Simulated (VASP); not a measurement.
# The cost of calculations on InAlAsP

The system is an interface cell of composition InAlAsP. A run at the HSE06 level (4 atoms, 4×3×4 k mesh) took 17 min in VASP, with 1 MPI rank on an Intel Xeon (Emerald Rapids).

Cell: 4 atoms, edges of 4.012, 5.674 and 4.118 Å, angles of 90°. Single points with forces and stress, computed with VASP 6.6.1. Settings: no spin polarisation. Each run used 1 MPI rank on an Intel Xeon (Emerald Rapids).
- PBEsol (plane waves to 400 eV with PAW (Al, As, In_d, P); 6×4×6 mesh): 31 s; gap 1.12 eV, largest force 0.030 eV/Å
- r²SCAN (plane waves to 440 eV with PAW (Al, As, In_d, P); 4×3×4 mesh): 57 s; gap 1.52 eV, largest force 0.101 eV/Å
- HSE06 (plane waves to 400 eV with PAW (Al, As, In_d, P); 4×3×4 mesh): 17 min; gap 1.86 eV, largest force 0.052 eV/Å

No ratio to PBEsol is drawn for r²SCAN or HSE06, since the runs differ in settings. The times of r²SCAN and HSE06 include a first step with PBE, which took 14 s and 13 s.

Each step of the HSE06 run was launched with `mpirun -np 1 vasp_std > vasp.out`.

Each time is the wall time of a single run on a shared host, where other jobs can slow it. Gaps lie between the cell's highest filled and lowest empty level on the k mesh. Results belong to these settings; their convergence is not shown here.
